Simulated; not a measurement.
# The cost of calculations on Li9Si

Li9Si has 10 atoms, and is taken here with a charge of −1 and with spin multiplicity 3, which need not be its ground state. A run at the PBE0-D4/def2-TZVPD level (196 basis functions) needed 38 s, on 4 threads of an Arm Neoverse V1.

Neighbour distances: Li–Si 2.47 to 2.63 Å, Li–Li 2.78 to 3.18 Å. Single points, run with an electronic-structure code. Settings: def2-TZVPD (196 functions); unrestricted; no search from other starts. Each one ran with 4 threads of an Arm Neoverse V1.

| Method | Energy (hartree) | Wall time | Notes |
| --- | --- | --- | --- |
| PBE-D4 | −356.91056 | 19 s | started from an earlier run |
| r²SCAN-D4 | −357.18043 | 51 s | started from an earlier run |
| PBE0-D4 | −356.96711 | 38 s |  |

No ratio to PBE-D4 is drawn for r²SCAN-D4 or PBE0-D4, because of different settings or a start from an earlier run. The highest filled level lies above zero in at least one run, where the extra charge is then held only by the finite basis. ⟨S²⟩ of the unrestricted determinant reaches 2.66, against 2.00 for a pure spin state.

The PBE0-D4 run was launched with `dft run in.yaml --threads 4 --pin off --events-out ev --progress --plain --max-ram 3916MiB`.

Each time is the wall time of a single run on a host shared with other jobs, which makes it rough. The program was a development build of December 2026, and later builds may differ in speed. The results hold for the settings shown, and need not be converged.
